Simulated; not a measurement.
# Timings for Cd: PBE, r²SCANh and more

The system is a periodic cell of composition Cd. A run at the r²SCANh level (1 atom, 1×1×1 k mesh) finished in 2.4 min, on 4 threads of an Arm Neoverse V2. Every run below took under ten minutes.

Cell: 1 atom, edges of 14.000, 14.400 and 14.800 Å, angles of 90°. Single points, computed with an electronic-structure code. Settings: a 1×1×1 k mesh; spin-polarised; symmetry off. Hardware for each run: 4 threads of an Arm Neoverse V2.
- PBE (plane waves to 420 eV with PAW (another set)): 8.3 s; gap 4.48 eV
- r²SCAN (plane waves to 500 eV with PAW (another set)): 9.6 min; gap 5.05 eV
- r²SCANh (plane waves to 500 eV with PAW (another set)): 2.4 min; gap 5.51 eV

No ratio to PBE is drawn for r²SCAN or r²SCANh, since the runs differ in settings.

The r²SCANh run was launched with `dft run input.yaml --threads 4 --pin off --max-ram 10240MiB --backend cpu --events-out ev --progress --plain --runs-dir out`.

Each time is the wall time of a single run on a shared host, where other jobs can slow it. The program was a development build of December 2026, and later builds may differ in speed. With spin, its times can include a search for a lower state. Gaps lie between the cell's highest filled and lowest empty level on the k mesh. Some runs may not have reached the lowest state. The results hold for the settings shown, and need not be converged.
